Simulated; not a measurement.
# Timings for NaCl: PBEsol and PBE0

The system is a periodic cell of composition NaCl. A run at the PBE0 level (64 atoms, 1×1×1 k mesh) finished in 1.7 min, on one NVIDIA H100 GPU and 2 threads of an AMD EPYC 7R13 (Zen 3).

Cell: 64 atoms, space group P1, edges of 11.458 Å, angles of 90°, 23.50 Å³ per atom. Single points with forces, populations and analysis of states, run with an electronic-structure code. Settings: plane waves to 420 eV with PAW; a 1×1×1 k mesh; no spin polarisation. Each one ran with one NVIDIA H100 GPU and 2 threads of an AMD EPYC 7R13 (Zen 3).

| Method | Gap (eV) | Largest force (eV/Å) | Wall time | Notes |
| --- | --- | --- | --- | --- |
| PBEsol | 4.25 | 2.043 | 16 s | also stress |
| PBE0 | 6.45 | 2.173 | 1.7 min |  |

No ratio is drawn from the two times, since the runs differ in settings. The gap is 2.20 eV wider with PBE0 than with PBEsol. The forces show that the atoms are well away from equilibrium. A busy host probably lengthened the run of PBEsol.

The PBE0 run was launched with `dft run in.yaml --threads 2 --pin off --max-ram 30400MiB --runs-dir r --events-out ev --progress --plain --backend cuda --devices 0, --max-vram 18GiB`.

Each time is the wall time of a single run on a host shared with other jobs, which makes it rough. Other jobs may have used the GPU too. The program was a development build of December 2026, and later builds may differ in speed. Gaps are read on the k mesh, which can miss the band edges. Results belong to these settings; their convergence is not shown here.
